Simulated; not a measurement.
# How long does r²SCAN take for C6H7NS?

C6H7NS (SMILES N#CC1CCCC1=S) has 15 atoms, and is taken here as neutral and with spin multiplicity 1. A run at the r²SCAN-D4/def2-SVP level (151 basis functions) finished in 2.4 s, on 4 threads of an Arm Neoverse V1. Every run below took under ten seconds.

Neighbour distances: C–S 1.61 Å, C–N 1.14 Å, C–C 1.45 to 1.54 Å, C–H 1.09 Å. Single points, run with an electronic-structure code. Hardware for each run: 4 threads of an Arm Neoverse V1.
- r²SCAN-D4 (def2-SVP, 151 functions; no search from other starts): 2.4 s; energy −685.22693 hartree
- HF (STO-3G, 51 functions): 0.26 s; energy −675.39453 hartree

No cost ratio is given, since the runs differ in settings.

The r²SCAN-D4/def2-SVP run was launched with `dft run input.yaml --threads 4 --pin off --max-ram 7830MiB --events-out events.jsonl --progress --plain --runs-dir runs`.

Times are wall-clock times, each measured once on a host shared with other jobs, which makes it rough. The times of the program are those of a development build of December 2026. Unless noted, its times include a search for a lower state from other starts. The results hold for the settings shown, and need not be converged.
